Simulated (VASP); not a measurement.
# The cost of calculations on CsS2I3

The system is a crystal of composition CsS2I3. A run at the r²SCAN level (6 atoms, 6×6×6 k mesh) took 28 min in VASP, with 1 MPI rank on an AMD EPYC (Zen 5).

Cell: 6 atoms, space group P-3m1, edges of 7.052, 7.052 and 5.786 Å, angles of 90°, 90° and 120°, 41.53 Å³ per atom. Single points with forces and stress, run with VASP 6.6.1. Settings: no spin polarisation. Each one ran with 1 MPI rank on an AMD EPYC (Zen 5).

| Method | Basis | k mesh | Gap (eV) | Pressure (GPa) | Largest force (eV/Å) | Wall time |
| --- | --- | --- | --- | --- | --- | --- |
| LDA | PAW (Cs_sv, I, S), 500 eV | 3×3×3 | 1.71 | −0.3 | 0.805 | 53 s |
| r²SCAN | PAW (Cs_sv, I, S), 550 eV | 6×6×6 | 2.04 | 1.4 | 0.543 | 28 min |

No ratio is drawn from the two times, since the runs differ in settings. The forces show that the atoms are well away from equilibrium. The time of r²SCAN includes a first step with PBE, which took 6.3 min.

Each step of the r²SCAN run was launched with `mpirun -np 1 vasp_std > vasp.out`.

Each time is the wall time of a single run on a shared host, where other jobs can slow it. Gaps are read on the k mesh, which can miss the band edges. The results hold for the settings shown, and need not be converged.
